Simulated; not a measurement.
# What r²SCAN and CCSD(T) cost for GeSiH4Cl

GeSiH4Cl has 7 atoms, and is taken here with a charge of +1 and with spin multiplicity 1. A run at the CCSD(T)/def2-TZVP level (146 basis functions) finished in 15 s, on 1 thread of an Intel Xeon 6975P-C (Granite Rapids). Every run below took under a minute.

Neighbour distances: Ge–Cl 2.27 Å, Si–Cl 2.26 Å, Ge–H 1.63 Å, Si–H 1.46 Å. Single points, computed with an electronic-structure code. Each one ran with 1 thread of an Intel Xeon 6975P-C (Granite Rapids).
- r²SCAN-D4 (def2-SVP, 88 functions; no search from other starts): 1.1 s; energy −2828.24904 hartree, HOMO–LUMO gap 3.01 eV
- HF (STO-3G, 40 functions): 0.18 s; energy −2794.09275 hartree

No ratio is drawn from the two times, since the runs differ in settings.

Another geometry was used too. Neighbour distances: Ge–Cl 2.44 Å, Si–Cl 2.23 Å, Ge–H 1.60 Å, Si–H 1.48 Å. Single point, run with an electronic-structure code. Settings: def2-TZVP (146 functions). CCSD(T) (19 frozen orbitals) took 15 s on 1 thread of an Intel Xeon 6975P-C (Granite Rapids). Result: energy −2826.49585 hartree, correlation energy −0.58444 hartree.

The CCSD(T)/def2-TZVP run was launched with `dft run input.yaml --threads 1 --pin off --max-ram 2610MiB --events-out events.jsonl --progress --plain --runs-dir runs`.

Times are wall-clock times, each measured once on a host shared with other jobs, which makes it rough. The program was a development build of December 2026, and later builds may differ in speed. Unless noted, its times include a search for a lower state from other starts. The results hold for the settings shown, and need not be converged.
